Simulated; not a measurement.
B2Si3H10: results and run times by method

B2Si3H10 (SMILES B[SiH2][SiH2][SiH2]B) has 15 atoms, and is taken here as neutral and with spin multiplicity 1. A run at the r²SCAN-D4/def2-SVP level (132 basis functions) finished in 2.1 s, on 2 threads of an Intel Xeon Platinum 8488C (Sapphire Rapids).

Neighbour distances: Si–Si 2.34 to 2.35 Å, B–Si 1.93 Å, Si–H 1.47 to 1.48 Å, B–H 1.17 Å. Single points, computed with an electronic-structure code. Hardware for each run: 2 threads of an Intel Xeon Platinum 8488C (Sapphire Rapids).

Method     Basis                     Energy (hartree)  HOMO–LUMO gap (eV)  Wall time  Notes
r²SCAN-D4  def2-SVP (132 functions)  −923.66173        3.67                2.1 s      no search from other starts
HF         STO-3G (47 functions)     −911.35301        –                   0.36 s

No cost ratio is given, since the runs differ in settings.

The r²SCAN-D4/def2-SVP run was launched with:
    dft run input.yaml --threads 2 --pin off --max-ram 5220MiB --events-out events.jsonl --progress --plain --runs-dir runs

Each time is the wall time of a single run on a shared host, where other jobs can slow it. The program was a development build of December 2026, and later builds may differ in speed. Unless noted, its times include a search for a lower state from other starts. Results belong to these settings; their convergence is not shown here.
